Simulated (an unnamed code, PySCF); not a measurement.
# C3H8BN: results and run times by method

C3H8BN (SMILES [BH3-][N+]#CCC) has 13 atoms, and is taken here as neutral and with spin multiplicity 1. An NMR calculation at the PBE0/pcSseg-1 level (125 basis functions) took 12 s in PySCF, on 1 thread of an Arm Neoverse V2.

Neighbour distances include: C–N 1.15 Å, B–N 1.46 Å, C–C 1.44 to 1.53 Å, C–H 1.09 Å. NMR calculations, computed with PySCF 2.14.0 (with in-house routines). Settings: pcSseg-1 (125 functions); density fitting. Each one ran with 1 thread of an Arm Neoverse V2.
- PBE: 11 s; mean C shielding 136.0 ppm, mean H shielding 29.72 ppm, HOMO–LUMO gap 5.04 eV
- PBE0 (also field gradients and fields on a grid): 12 s; mean C shielding 139.3 ppm, mean H shielding 29.84 ppm, HOMO–LUMO gap 7.19 eV

No ratio is drawn from the two times, since the runs differ in settings.

Another geometry was used too. Neighbour distances include: C–N 1.15 Å, C–C 1.44 to 1.53 Å, B–N 1.46 Å, C–H 1.09 Å. Single point, computed with the unnamed code. Settings: def2-SVP (110 functions); no search from other starts. r²SCAN-D4 result: energy −198.43084 hartree.

The r²SCAN-D4/def2-SVP run was launched with `dft run input.yaml --threads 2 --pin off --max-ram 4350MiB --events-out events.jsonl --progress --plain --runs-dir runs`.

Each time is the wall time of a single run on a host shared with other jobs, which makes it rough. The results hold for the settings shown, and need not be converged.
